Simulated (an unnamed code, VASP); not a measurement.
What r²SCAN cost for FeRh2Ga

The system is a crystal of composition FeRh2Ga. A relaxation of cell and atoms at the r²SCAN level (4 atoms, 14×14×14 k mesh) took 3.8 min in the unnamed code, on 1 thread of an Intel Xeon Platinum 8488C (Sapphire Rapids).

Starting cell: 4 atoms, space group Fm-3m, edges of 4.266 Å, angles of 60°, 13.72 Å³ per atom. Relaxation of cell and atoms, computed with the unnamed code. Further output: populations. Settings: plane waves to 500 eV with PAW; a 14×14×14 k mesh; spin-polarised. r²SCAN took 3.8 min on 1 thread of an Intel Xeon Platinum 8488C (Sapphire Rapids). Result: relaxed volume 13.42 Å³/atom, no gap, net moment 4.50 μB.

The cell is the same as at the start above. Single point with populations, computed with VASP 6.6.1. Settings: plane waves to 600 eV with PAW (Fe, Ga_d, Rh_pv); a 6×6×6 k mesh; spin-polarised; PBE. Result: no gap, pressure −0.1 GPa, net moment 4.20 μB.

The r²SCAN run was launched with:
    dft run input.yaml --threads 1 --pin off --max-ram 2560MiB --backend cpu --events-out ev --progress --plain --runs-dir out

Each time is the wall time of a single run on a shared host, where other jobs can slow it. The times of the unnamed code are those of a development build of December 2026. With spin, its times can include a search for a lower state. Some runs may not have reached the lowest state. Results belong to these settings; their convergence is not shown here.
